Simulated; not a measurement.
# How long does HSE06 take for TaCu3Te2Se2?

The system is a crystal of composition TaCu3Te2Se2. A run at the HSE06 level (8 atoms, 4×4×4 k mesh) finished in 7.5 min, on 4 threads of an Arm Neoverse V2. Every run below took under ten minutes.

Cell: 8 atoms, space group Cmm2, edges of 5.831, 5.831 and 5.798 Å, angles of 90°, 90° and 91.4°, 24.63 Å³ per atom. Single points with forces, stress and bands on a path, computed with an electronic-structure code. Settings: a 4×4×4 k mesh; no spin polarisation. Each run used 4 threads of an Arm Neoverse V2.

| Method | Basis | Gap (eV) | Pressure (GPa) | Largest force (eV/Å) | Wall time | Notes |
| --- | --- | --- | --- | --- | --- | --- |
| PBE | PAW, 420 eV | 1.21 | 1.8 | 0.304 | 35 s |  |
| r²SCAN | PAW, 500 eV | 1.37 | 0.0 | 0.005 | 30 s | also fields on a grid |
| HSE06 | PAW, 420 eV | 1.89 | 0.7 | 0.184 | 7.5 min |  |
| PBE0 | PAW, 420 eV | 2.56 | 0.7 | 0.182 | 7.3 min |  |

No ratio to PBE is drawn for r²SCAN, HSE06 or PBE0, since the runs differ in settings. From PBE to HSE06 the gap goes from 1.21 to 1.89 eV.

Starting cell: 8 atoms, space group Cmm2, edges of 5.883, 5.883 and 5.857 Å, angles of 90°, 90° and 91.7°, 25.32 Å³ per atom. Relaxation of cell and atoms, computed with an electronic-structure code. Settings: plane waves to 500 eV with PAW; a 4×4×4 k mesh; no spin polarisation. r²SCAN took 99 s on 4 threads of an Arm Neoverse V2. Result: relaxed volume 24.63 Å³/atom, gap 1.37 eV.

The HSE06 run was launched with `dft run input.yaml --threads 4 --pin off --max-ram 5529MiB --backend cpu --events-out ev --progress --plain --runs-dir out`.

Each time is the wall time of a single run on a host shared with other jobs, which makes it rough. The times of the program are those of a development build of December 2026. Gaps are read on the k mesh, which can miss the band edges. The results hold for the settings shown, and need not be converged.
